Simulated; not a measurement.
# What PBE and r²SCAN cost for ZnO4

The system is a crystal of composition ZnO4. A run at the r²SCAN level (10 atoms, 6×6×8 k mesh) needed 7.5 min, on 1 thread of an Intel Xeon at 2.5 GHz (Skylake/Cascade Lake).

Cell: 10 atoms, space group P2_1/c, edges of 6.134, 4.843 and 4.831 Å, angles of 90°, 106.5° and 90°, 13.76 Å³ per atom. Single points with forces, stress and populations, computed with an electronic-structure code. Settings: a 6×6×8 k mesh; spin-polarised. Each run used 1 thread of an Intel Xeon at 2.5 GHz (Skylake/Cascade Lake).
- PBE (plane waves to 420 eV with PAW; started from an earlier run; also bands on a path, DOS, Bader charges and fields on a grid): 11 min; no gap, pressure 0.0 GPa, largest force 0.002 eV/Å, net moment 3.84 μB
- r²SCAN (plane waves to 500 eV with PAW): 7.5 min; no gap, pressure −4.0 GPa, largest force 1.026 eV/Å, net moment 3.90 μB

No ratio is drawn from the two times, since the runs differ in settings.

The r²SCAN run was launched with `dft run input.yaml --threads 1 --pin off --max-ram 2560MiB --backend cpu --events-out ev --progress --plain --runs-dir out`.

Times are wall-clock times, each measured once on a shared host, where other jobs can slow it. The times of the program are those of a development build of December 2026. With spin, its times can include a search for a lower state. Some runs may not have reached the lowest state. The results hold for the settings shown, and need not be converged.
